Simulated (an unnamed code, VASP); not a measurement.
# What HSE06 cost for Si31C33

The system is a supercell of composition Si31C33 with a charge of −1 per cell. A run at the HSE06 level (64 atoms, 1×1×1 shifted k mesh) finished in 4.1 min in the unnamed code, on 7 threads of an Arm Neoverse V2.

Cell: 64 atoms, edges of 8.714 Å, angles of 90°, 10.34 Å³ per atom. Single point with forces, populations and analysis of states, computed with the unnamed code. Settings: plane waves to 420 eV with PAW; a 1×1×1 shifted k mesh; spin-polarised; symmetry off. HSE06 took 4.1 min on 7 threads of an Arm Neoverse V2. Result: largest force 0.165 eV/Å.

At one k point in this cell, the results of HSE06 may be off.

The cell is the same as above. Single point with forces, stress and populations, run with VASP 6.6.1. Settings: plane waves to 520 eV with PAW (C, Si); a 1×1×1 shifted k mesh; spin-polarised; symmetry off; PBEsol with 1 MPI rank on a virtual AMD Turin. Result: no gap, largest force 0.249 eV/Å.

A busy host probably lengthened the run of PBEsol.

The HSE06 run was launched with `dft run in.yaml --threads 7 --pin off --max-ram 13300MiB --runs-dir r --events-out ev --progress --plain`.

Each time is the wall time of a single run on a host shared with other jobs, which makes it rough. The times of the unnamed code are those of a development build of December 2026. With spin, its times can include a search for a lower state. The 1×1×1 mesh is coarse, and a denser one would cost more. The results hold for the settings shown, and need not be converged.
